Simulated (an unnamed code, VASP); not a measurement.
# CrRh: PBE and r²SCAN

The system is a crystal of composition CrRh. A relaxation of cell and atoms at the r²SCAN level (2 atoms, 6×6×6 k mesh) finished in 15 s in the unnamed code, on 1 thread of an Intel Xeon 6975P-C (Granite Rapids).

Starting cell: 2 atoms, space group Pm-3m, edges of 3.181 Å, angles of 90°, 16.10 Å³ per atom. Relaxation of cell and atoms, computed with the unnamed code. Further output: populations. Settings: plane waves to 500 eV with PAW; a 6×6×6 k mesh; spin-polarised. r²SCAN took 15 s on 1 thread of an Intel Xeon 6975P-C (Granite Rapids). Result: relaxed volume 13.77 Å³/atom, no gap, net moment 3.26 μB.

Starting cell: 2 atoms, space group Pm-3m, edges of 3.138 Å, angles of 90°, 15.45 Å³ per atom. Relaxation of cell and atoms, computed with VASP 6.6.1. Further output: populations. Settings: plane waves to 600 eV with PAW (Cr_pv, Rh_pv); a 6×6×6 k mesh; spin-polarised; PBE. Result: relaxed volume 13.89 Å³/atom, no gap, net moment 3.14 μB.

The r²SCAN run was launched with `dft run input.yaml --threads 1 --pin off --max-ram 2560MiB --backend cpu --events-out ev --progress --plain --runs-dir out`.

Each time is the wall time of a single run on a shared host, where other jobs can slow it. The unnamed code was a development build of December 2026, and later builds may differ in speed. With spin, its times can include a search for a lower state. Some runs may not have reached the lowest state. Results belong to these settings; their convergence is not shown here.
